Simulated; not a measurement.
How long does r²SCAN take for In4Sb3?

The system is a slab of composition In4Sb3. A relaxation of the atoms at the r²SCAN level (7 atoms, 8×8×1 k mesh) finished in 8.0 min, on 1 thread of an Intel Xeon 6975P-C (Granite Rapids).

Starting cell: 7 atoms, edges of 4.635, 4.635 and 24.833 Å, angles of 90°. Relaxation of the atoms, computed with an electronic-structure code. Further output: fields on a grid. Settings: plane waves to 500 eV with PAW; an 8×8×1 k mesh; no spin polarisation. r²SCAN took 8.0 min on 1 thread of an Intel Xeon 6975P-C (Granite Rapids). Result: no gap.

Another structure of this composition, at the start: 7 atoms, edges of 4.692, 4.692 and 24.952 Å, angles of 90°. Relaxation of the atoms, computed with an electronic-structure code. Further output: fields on a grid. Settings: plane waves to 420 eV with PAW; an 8×8×1 k mesh; no spin polarisation. PBE took 3.0 min on 1 thread of an Intel Xeon 6975P-C (Granite Rapids). Result: no gap.

The r²SCAN run was launched with:
    dft run input.yaml --threads 1 --pin off --max-ram 2560MiB --backend cpu --events-out ev --progress --plain --runs-dir out

Times are wall-clock times, each measured once on a shared host, where other jobs can slow it. The program was a development build of December 2026, and later builds may differ in speed. Results belong to these settings; their convergence is not shown here.
